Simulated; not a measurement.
C3H2AlMg: results and run times by method

C3H2AlMg has 7 atoms, and is taken here with a charge of −1 and with spin multiplicity 1. A run at the CCSD(T)/def2-SVPD level (121 basis functions) finished in 14 s, on 2 threads of an Arm Neoverse V2. Every run below took under a minute.

Neighbour distances: Al–C 1.93 Å, Mg–C 2.44 to 2.66 Å, C–C 1.26 to 1.39 Å, C–H 1.10 Å. Single points, run with an electronic-structure code. Each run used 2 threads of an Arm Neoverse V2.

Method   Basis                        Energy (hartree)  Correlation energy (hartree)  HOMO–LUMO gap (eV)  Wall time  Notes
PBE0     def2-TZVPD (207 functions)   −557.67437        –                             2.44                5.7 s      also forces
MP2      def2-TZVPPD (228 functions)  −557.02219        −0.74805                      –                   7.8 s      9 frozen orbitals
CCSD(T)  def2-SVPD (121 functions)    −556.56670        −0.57236                      –                   14 s       9 frozen orbitals

No ratio to PBE0/def2-TZVPD is drawn for MP2/def2-TZVPPD or CCSD(T)/def2-SVPD, since the runs differ in settings.

The CCSD(T)/def2-SVPD run was launched with:
    dft run input.yaml --threads 2 --pin off --max-ram 4350MiB --events-out events.jsonl --progress --plain --runs-dir runs

Times are wall-clock times, each measured once on a shared host, where other jobs can slow it. The times of the program are those of a development build of December 2026. Unless noted, its times include a search for a lower state from other starts. The results hold for the settings shown, and need not be converged.
